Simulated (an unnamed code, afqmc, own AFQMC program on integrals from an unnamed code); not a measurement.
# The cost of calculations on GeHO

GeHO has 3 atoms, and is taken here with a charge of +1 and with spin multiplicity 1. A run at the CCSDT(Q)/cc-pVTZ level (87 basis functions) finished in 13 s in the unnamed code, on one NVIDIA H100 GPU and 2 threads of an AMD EPYC 7R13 (Zen 3).

Neighbour distances: Ge–O 1.65 Å, Ge–H 1.60 Å. Single points, run with the unnamed code.

| Method | Basis | Energy (hartree) | Correlation energy (hartree) | Wall time | Hardware | Notes |
| --- | --- | --- | --- | --- | --- | --- |
| PBE | cc-pVTZ (87 functions) | −2152.09420 | – | 6.0 s | 1 thread, AMD EPYC 7R13 (Zen 3) | unrestricted |
| B97M-V | cc-pVTZ (87 functions) | −2152.06191 | – | 21 s | 1 thread, AMD EPYC 7R13 (Zen 3) | unrestricted |
| r²SCAN | cc-pVTZ (87 functions) | −2152.42784 | – | 8.5 s | 1 thread, AMD EPYC 7R13 (Zen 3) | unrestricted |
| HF | cc-pVTZ (87 functions) | −2150.50768 | – | 8.5 s | 1 thread, AMD EPYC 7R13 (Zen 3) | unrestricted |
| B3LYP | cc-pVTZ (87 functions) | −2152.51958 | – | 6.5 s | 1 thread, AMD EPYC 7R13 (Zen 3) | unrestricted |
| PBE0 | cc-pVTZ (87 functions) | −2152.12645 | – | 9.5 s | 1 thread, AMD EPYC 7R13 (Zen 3) | unrestricted |
| ωB97M-V | cc-pVTZ (87 functions) | −2152.33240 | – | 28 s | 1 thread, AMD EPYC 7R13 (Zen 3) | unrestricted |
| B2PLYP | cc-pVTZ (87 functions) | −2152.00964 | – | 17 s | 1 thread, AMD EPYC 7R13 (Zen 3) | 15 frozen orbitals; unrestricted |
| RPA@PBE | cc-pVTZ (87 functions) | −2150.96754 | −0.56989 | 8.5 s | 1 thread, AMD EPYC 7R13 (Zen 3) | 15 frozen orbitals; unrestricted |
| CCSD(T) | cc-pVTZ (87 functions) | −2150.82870 | −0.38333 | 4.9 s | 1 thread, AMD EPYC 7R13 (Zen 3) | 15 frozen orbitals |
| CCSD(T) | def2-QZVPP (176 functions) | −2150.85875 | −0.40266 | 16 s | 1 × NVIDIA H100 + 2 threads, AMD EPYC 7R13 (Zen 3) | 15 frozen orbitals |
| CCSDT(Q) | cc-pVTZ (87 functions) | −2150.83298 | −0.38760 | 13 s | 1 × NVIDIA H100 + 2 threads, AMD EPYC 7R13 (Zen 3) | 15 frozen orbitals |
| CCSDTQ | cc-pVDZ (46 functions) | −2150.66926 | −0.32620 | 17 s | 1 × NVIDIA H100 + 1 thread, AMD EPYC 7R13 (Zen 3) | 15 frozen orbitals |

No ratio to PBE/cc-pVTZ is drawn for the higher levels, because of different hardware or settings or searches for a lower state. ⟨S²⟩ of the unrestricted determinant reaches 0.92, against 0.00 for a pure spin state. CCSDT(Q)/cc-pVTZ lies 4.28 millihartree below CCSD(T)/cc-pVTZ. The T1 diagnostic reaches 0.052, so coupled cluster is less dependable here than usual.

The geometry is the same as above. Single point, run with afqmc (an in-house AFQMC program). Settings: cc-pVDZ (46 functions); 10 correlated electrons; integrals made beforehand. AFQMC/CISD (phaseless, with the CISD trial state; statistical error 0.21 millihartree) result: energy −2150.66700 hartree.

The CCSDT(Q)/cc-pVTZ run was launched with `dft run in.yaml --threads 2 --pin off --events-out ev --progress --plain --max-ram 24576MiB --backend cuda --devices 0, --max-vram 18GiB`.

Times are wall-clock times, each measured once on a shared host, where other jobs can slow it. Other jobs may have used the GPU too. The unnamed code was a development build of December 2026, and later builds may differ in speed. Unless noted, its times include a search for a lower state from other starts. The results hold for the settings shown, and need not be converged.
